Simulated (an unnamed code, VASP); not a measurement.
# Li31F31: results and run times by method

The system is a supercell of composition Li31F31. A run at the r²SCAN level (62 atoms, 1×1×1 shifted k mesh) finished in 53 min in VASP, with 1 MPI rank on an Intel Xeon Platinum 8375C (Ice Lake).

Cell: 62 atoms, edges of 8.015 Å, angles of 90°, 8.31 Å³ per atom. Single points with forces and stress, run with VASP 6.6.1. Settings: plane waves to 520 eV with PAW (F, Li_sv); a 1×1×1 shifted k mesh; no spin polarisation; symmetry off. Each one ran with 1 MPI rank on an Intel Xeon Platinum 8375C (Ice Lake).

| Method | Gap (eV) | Largest force (eV/Å) | Wall time | Notes |
| --- | --- | --- | --- | --- |
| PBEsol | 7.11 | 0.028 | 16 min |  |
| r²SCAN | 7.68 | 0.097 | 53 min | also fields on a grid |

No ratio is drawn from the two times, since the runs differ in settings. From PBEsol to r²SCAN the gap goes from 7.11 to 7.68 eV. The time of r²SCAN includes a first step with PBE, which took 11 min.

Cell: 62 atoms, edges of 8.015 Å, angles of 90°, 8.31 Å³ per atom. Its atoms' positions may differ from those above. Single point with forces, populations and analysis of states, run with the unnamed code. Settings: plane waves to 500 eV with PAW; a 1×1×1 shifted k mesh; no spin polarisation; symmetry off. r²SCAN result: gap 7.85 eV, largest force 0.019 eV/Å.

Each step of the r²SCAN (VASP) run was launched with `mpirun -np 1 vasp_std > vasp.out`.

Times are wall-clock times, each measured once on a host shared with other jobs, which makes it rough. Gaps lie between the cell's highest filled and lowest empty level on the k mesh. The 1×1×1 mesh is coarse, and a denser one would cost more. Results belong to these settings; their convergence is not shown here.
